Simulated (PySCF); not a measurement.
# C11H12: results and run times by method

C11H12 (SMILES CC1=Cc2ccccc2CC1) has 23 atoms, and is taken here as neutral and with spin multiplicity 1. An NMR calculation at the PBE0/pcSseg-1 level (247 basis functions) needed 1.7 min in PySCF, on 2 threads of an Intel Xeon at 2.5 GHz. Every run below took under five minutes.

Neighbour distances: C–C 1.35 to 1.52 Å, C–H 1.09 to 1.11 Å. NMR calculations, run with PySCF 2.14.0 (with in-house routines). Settings: pcSseg-1 (247 functions); density fitting. Hardware for each run: 2 threads of an Intel Xeon at 2.5 GHz.

| Method | Mean C shielding (ppm) | Mean H shielding (ppm) | HOMO–LUMO gap (eV) | Wall time | Notes |
| --- | --- | --- | --- | --- | --- |
| CAM-B3LYP | 73.6 | 27.17 | 7.49 | 2.2 min |  |
| PBE0 | 78.1 | 27.07 | 5.27 | 1.7 min | also field gradients |

No cost ratio is given, since the runs differ in settings.

Each time is the wall time of a single run on a shared host, where other jobs can slow it. Results belong to these settings; their convergence is not shown here.
